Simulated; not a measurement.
# CH6S: results and run times by method

CH6S (SMILES C.S) has 8 atoms, and is taken here as neutral and with spin multiplicity 1. A run at the CCSD(T)/def2-TZVPPD level (190 basis functions) needed 25 s, on 2 threads of an Arm Neoverse V1. Every run below took under a minute.

Neighbour distances: S–H 1.34 Å, C–H 1.09 Å. No bond of normal length joins H2S and CH4, which come within 2.80 Å. Single points, computed with an electronic-structure code. Each run used 2 threads of an Arm Neoverse V1.

| Method | Basis | Energy (hartree) | Correlation energy (hartree) | HOMO–LUMO gap (eV) | Wall time | Notes |
| --- | --- | --- | --- | --- | --- | --- |
| PBE-D4 | def2-TZVPPD (190 functions) | −439.69647 | – | – | 1.6 s |  |
| revPBE-D4 | def2-TZVPPD (190 functions) | −439.86145 | – | – | 1.7 s |  |
| B97M-V | def2-TZVPPD (190 functions) | −439.83484 | – | – | 7.5 s |  |
| r²SCAN-D4 | def2-TZVPPD (190 functions) | −439.87755 | – | – | 3.1 s |  |
| HF | STO-3G (20 functions) | −434.03767 | – | – | 0.10 s |  |
| HSE06-D4 | def2-TZVPPD (190 functions) | −439.73045 | – | – | 2.3 s |  |
| PBE0-D4 | def2-TZVPPD (190 functions) | −439.74139 | – | 7.45 | 2.1 s |  |
| ωB97M-V | def2-TZVPPD (190 functions) | −439.86879 | – | – | 7.0 s |  |
| B2PLYP | def2-TZVPPD (190 functions) | −439.76394 | – | – | 3.4 s | 6 frozen orbitals |
| MP2 | def2-QZVPPD (340 functions) | −439.35481 | −0.41931 | – | 11 s | 6 frozen orbitals |
| CCSD(T) | def2-TZVPPD (190 functions) | −439.37408 | −0.45186 | – | 25 s | 6 frozen orbitals |

At the same numerical settings on the same kind of machine, ωB97M-V/def2-TZVPPD took about 4.4 times as long as PBE-D4/def2-TZVPPD, B2PLYP/def2-TZVPPD about 2.1 times and CCSD(T)/def2-TZVPPD about 16 times. No ratio to PBE-D4/def2-TZVPPD is drawn for MP2/def2-QZVPPD, since the runs differ in settings.

The CCSD(T)/def2-TZVPPD run was launched with `dft run in.yaml --threads 2 --pin off --events-out ev --progress --plain --max-ram 5222MiB`.

Each time is the wall time of a single run on a shared host, where other jobs can slow it. The times of the program are those of a development build of December 2026. Unless noted, its times include a search for a lower state from other starts. Results belong to these settings; their convergence is not shown here.
